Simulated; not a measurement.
# What PBE and PBE0 cost for B12Ge

B12Ge has 13 atoms, and is taken here with a charge of −1 and with spin multiplicity 2. A run at the PBE0-D4/def2-SVP level (200 basis functions) needed 20 s, on 4 threads of an Arm Neoverse V1, building on an earlier run.

Neighbour distances: B–Ge 1.94 to 2.17 Å, B–B 1.53 to 2.00 Å. Single points, run with an electronic-structure code. Settings: def2-SVP (200 functions); unrestricted; no search from other starts; started from an earlier run. Each run used 4 threads of an Arm Neoverse V1.
- PBE-D4 (also forces): 9.0 s; energy −2373.88511 hartree
- r²SCAN-D4: 21 s; energy −2374.43870 hartree
- PBE0-D4: 20 s; energy −2373.96832 hartree

No ratio to PBE-D4 is drawn for r²SCAN-D4 or PBE0-D4, since the runs differ in settings.

The PBE0-D4 run was launched with `dft run in.yaml --threads 4 --pin off --events-out ev --progress --plain --max-ram 6963MiB`.

Each time is the wall time of a single run on a host shared with other jobs, which makes it rough. The times of the program are those of a development build of December 2026. Results belong to these settings; their convergence is not shown here.
